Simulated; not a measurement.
What PBE and PBE0 cost for AlSn4NH12

AlSn4NH12 has 18 atoms, and is taken here with a charge of +1 and with spin multiplicity 2. A run at the PBE0-D4/def2-SVP level (196 basis functions) took 18 s, on 4 threads of an Arm Neoverse V1. Every run below took under a minute.

Neighbour distances include: Sn–Sn 2.81 to 2.82 Å, Al–Sn 2.68 to 2.71 Å, Sn–N 2.18 to 2.25 Å, Sn–H 1.72 to 1.73 Å. Single points, run with an electronic-structure code. Settings: def2-SVP (196 functions); unrestricted; no search from other starts; core potential. Each one ran with 4 threads of an Arm Neoverse V1.

Method      Energy (hartree)  Wall time  Notes
PBE-D4      −1160.96071       9.5 s      started from an earlier run
PBE0-D4     −1161.03673       18 s
r²SCAN0-D4  −1161.32455       25 s       started from an earlier run

No ratio to PBE-D4 is drawn for PBE0-D4 or r²SCAN0-D4, because of different settings or a start from an earlier run.

The PBE0-D4 run was launched with:
    dft run in.yaml --threads 4 --pin off --events-out ev --progress --plain --max-ram 4787MiB

Each time is the wall time of a single run on a host shared with other jobs, which makes it rough. The times of the program are those of a development build of December 2026. Results belong to these settings; their convergence is not shown here.
